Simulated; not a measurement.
# How long does r²SCAN take for BSi2H2F?

BSi2H2F has 6 atoms, and is taken here as neutral and with spin multiplicity 1. A run at the r²SCAN-D4/def2-SVP level (74 basis functions) finished in 1.3 s, on 1 thread of an Intel Xeon Platinum 8488C (Sapphire Rapids). Every run below took under ten seconds.

Neighbour distances: B–Si 1.87 to 1.92 Å, B–F 1.42 Å, Si–H 1.47 to 1.48 Å. Single points, run with an electronic-structure code. Hardware for each run: 1 thread of an Intel Xeon Platinum 8488C (Sapphire Rapids).

| Method | Basis | Energy (hartree) | HOMO–LUMO gap (eV) | Wall time | Notes |
| --- | --- | --- | --- | --- | --- |
| r²SCAN-D4 | def2-SVP (74 functions) | −704.39057 | 1.31 | 1.3 s | no search from other starts |
| HF | STO-3G (30 functions) | −694.61466 | – | 0.16 s |  |

No cost ratio is given, since the runs differ in settings.

The r²SCAN-D4/def2-SVP run was launched with `dft run input.yaml --threads 1 --pin off --max-ram 2610MiB --events-out events.jsonl --progress --plain --runs-dir runs`.

Each time is the wall time of a single run on a host shared with other jobs, which makes it rough. The times of the program are those of a development build of December 2026. Unless noted, its times include a search for a lower state from other starts. The results hold for the settings shown, and need not be converged.
